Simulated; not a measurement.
# Timings for ScAlN2: PBE, HSE06 and more

The system is a crystal of composition ScAlN2. A run at the HSE06 level (8 atoms, 4×4×4 k mesh) took 81 s, on 4 threads of an Intel Xeon Platinum 8488C (Sapphire Rapids). Every run below took under five minutes.

Cell: 8 atoms, space group Pmc2_1, edges of 3.323, 5.904 and 4.951 Å, angles of 90°, 12.14 Å³ per atom. Single points with forces, stress and bands on a path, computed with an electronic-structure code. Settings: no spin polarisation. Hardware for each run: 4 threads of an Intel Xeon Platinum 8488C (Sapphire Rapids).

| Method | Basis | k mesh | Gap (eV) | Pressure (GPa) | Largest force (eV/Å) | Wall time |
| --- | --- | --- | --- | --- | --- | --- |
| PBE | PAW, 420 eV | 8×4×6 | 2.97 | 2.9 | 0.143 | 6.3 s |
| r²SCAN | PAW, 500 eV | 8×4×6 | 3.42 | 0.0 | 0.001 | 8.9 s |
| HSE06 | PAW, 420 eV | 4×4×4 | 4.23 | −0.7 | 0.108 | 81 s |
| PBE0 | PAW, 420 eV | 4×4×4 | 4.95 | −0.7 | 0.107 | 75 s |

No ratio to PBE is drawn for r²SCAN, HSE06 or PBE0, since the runs differ in settings.

Starting cell: 8 atoms, space group Pmc2_1, edges of 3.337, 5.921 and 5.007 Å, angles of 90°, 12.37 Å³ per atom. Relaxation of cell and atoms, computed with an electronic-structure code. Settings: plane waves to 500 eV with PAW; an 8×4×6 k mesh; no spin polarisation. r²SCAN took 48 s on 4 threads of an Intel Xeon Platinum 8488C (Sapphire Rapids). Result: relaxed volume 12.14 Å³/atom, gap 3.42 eV.

The HSE06 run was launched with `dft run input.yaml --threads 4 --pin off --max-ram 6451MiB --backend cpu --events-out ev --progress --plain --runs-dir out`.

Times are wall-clock times, each measured once on a shared host, where other jobs can slow it. The program was a development build of December 2026, and later builds may differ in speed. Gaps are read on the k mesh, which can miss the band edges. The results hold for the settings shown, and need not be converged.
